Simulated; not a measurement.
Timings for C4H4BrNS: r²SCAN, CCSD(T) and more

C4H4BrNS (SMILES Cc1csc(Br)n1) has 11 atoms, and is taken here as neutral and with spin multiplicity 1. A run at the CCSD(T)/def2-SVP level (140 basis functions) needed 59 s, on 2 threads of an Arm Neoverse V2. Every run below took under a minute.

Neighbour distances include: C–Br 1.89 Å, C–S 1.74 to 1.75 Å, C–N 1.29 to 1.38 Å, C–C 1.37 to 1.50 Å. Single points, run with an electronic-structure code. Each run used 2 threads of an Arm Neoverse V2.

Method   Basis                       Energy (hartree)  Correlation energy (hartree)  Wall time  Notes
MP2      def2-TZVPP (301 functions)  −3179.55874       −1.29452                      18 s       19 frozen orbitals
CCSD(T)  def2-SVP (140 functions)    −3178.70650       −1.13435                      59 s       19 frozen orbitals

No cost ratio is given, since the runs differ in settings.

Another geometry was used too. Neighbour distances include: C–Br 1.86 Å, C–S 1.72 to 1.75 Å, C–N 1.28 to 1.36 Å, C–C 1.36 to 1.49 Å. Single point, computed with an electronic-structure code. Settings: def2-SVP (140 functions); no search from other starts. r²SCAN-D4 took 3.9 s on 2 threads of an Arm Neoverse V2. Result: energy −3181.18392 hartree, HOMO–LUMO gap 4.39 eV.

The CCSD(T)/def2-SVP run was launched with:
    dft run input.yaml --threads 2 --pin off --max-ram 5220MiB --events-out events.jsonl --progress --plain --runs-dir runs

Times are wall-clock times, each measured once on a shared host, where other jobs can slow it. The program was a development build of December 2026, and later builds may differ in speed. Unless noted, its times include a search for a lower state from other starts. The results hold for the settings shown, and need not be converged.
